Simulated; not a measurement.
# CH5MgNO at 8 levels of theory: results, times and hardware

CH5MgNO has 9 atoms, and is taken here with a charge of +1 and with spin multiplicity 2. A run at the CCSD(T)/def2-TZVPP level (195 basis functions) needed 7.1 min, on 4 threads of an Arm Neoverse N1. Every run below took under ten minutes.

Neighbour distances include: Mg–O 1.76 Å, Mg–N 1.88 Å, C–O 1.37 Å, N–H 1.01 Å. Single points, computed with an electronic-structure code. Settings: unrestricted. Hardware for each run: 4 threads of an Arm Neoverse N1.

| Method | Basis | Energy (hartree) | Correlation energy (hartree) | Wall time | Notes |
| --- | --- | --- | --- | --- | --- |
| PBE-D4 | def2-TZVPP (195 functions) | −370.66420 | – | 14 s |  |
| r²SCAN-D4 | def2-TZVPP (195 functions) | −370.86886 | – | 28 s |  |
| B3LYP-D4 | def2-TZVPP (195 functions) | −371.01253 | – | 20 s |  |
| PBE0-D4 | def2-TZVPP (195 functions) | −370.67631 | – | 15 s |  |
| ωB97M-V | def2-TZVPP (195 functions) | −370.87950 | – | 40 s |  |
| B2PLYP | def2-TZVPP (195 functions) | −370.77131 | – | 15 s | 4 frozen orbitals |
| MP2 | def2-QZVPP (384 functions) | −370.42864 | −0.86076 | 91 s | 4 frozen orbitals |
| CCSD(T) | def2-TZVPP (195 functions) | −370.38415 | −0.83470 | 7.1 min | 4 frozen orbitals |

No ratio to PBE-D4/def2-TZVPP is drawn for the higher levels, because of different settings or searches for a lower state.

The CCSD(T)/def2-TZVPP run was launched with `dft run in.yaml --threads 4 --pin off --events-out ev --progress --plain --max-ram 10444MiB`.

Each time is the wall time of a single run on a host shared with other jobs, which makes it rough. The program was a development build of December 2026, and later builds may differ in speed. Unless noted, its times include a search for a lower state from other starts. Results belong to these settings; their convergence is not shown here.
